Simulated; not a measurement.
# CHBGe at 12 levels of theory: results, times and hardware

CHBGe has 4 atoms, and is taken here as neutral and with spin multiplicity 3, which need not be its ground state. A run at the CCSDT(Q)/cc-pVDZ level (60 basis functions) needed 4.3 min, on 1 thread of an Intel Xeon at 2.5 GHz. Every run below took under five minutes.

Neighbour distances: Ge–C 2.11 Å, B–Ge 1.93 Å, B–C 1.36 Å, C–H 1.08 Å. Single points, run with an electronic-structure code. Settings: cc-pVDZ (60 functions). Each run used 1 thread of an Intel Xeon at 2.5 GHz.

| Method | Energy (hartree) | Correlation energy (hartree) | Wall time | Notes |
| --- | --- | --- | --- | --- |
| PBE | −2139.93778 | – | 24 s | unrestricted |
| r²SCAN | −2140.29272 | – | 36 s | unrestricted |
| HF | −2138.29690 | – | 19 s | unrestricted |
| HSE06 | −2139.99164 | – | 17 s | unrestricted |
| PBE0 | −2139.99463 | – | 9.0 s | unrestricted |
| ωB97M-V | −2140.19314 | – | 26 s | unrestricted |
| B2PLYP | −2139.84851 | – | 16 s | 16 frozen orbitals; unrestricted |
| MP2 | −2138.54410 | −0.24720 | 30 s | 16 frozen orbitals; unrestricted |
| RPA@PBE | −2138.70817 | −0.44741 | 28 s | 16 frozen orbitals; unrestricted |
| SC-NEVPT2(10,10) | −2138.55022 | – | 96 s | frozen core; restricted open-shell |
| CCSD(T) | −2138.59146 | −0.29456 | 2.1 min | 16 frozen orbitals; unrestricted |
| CCSDT(Q) | −2138.59501 | −0.29811 | 4.3 min | 16 frozen orbitals; unrestricted |

No ratio to PBE is drawn for the higher levels, because of different settings or searches for a lower state. ⟨S²⟩ of the unrestricted determinant reaches 2.21, against 2.00 for a pure spin state. CCSDT(Q) lies 3.55 millihartree below CCSD(T). The T1 diagnostic reaches 0.056, so coupled cluster is less dependable here than usual. A busy host probably lengthened the run of HF.

The CCSDT(Q) run was launched with `dft run in.yaml --threads 1 --pin off --events-out ev --progress --plain --max-ram 2393MiB`.

Times are wall-clock times, each measured once on a shared host, where other jobs can slow it. The times of the program are those of a development build of December 2026. Unless noted, its times include a search for a lower state from other starts. The results hold for the settings shown, and need not be converged.
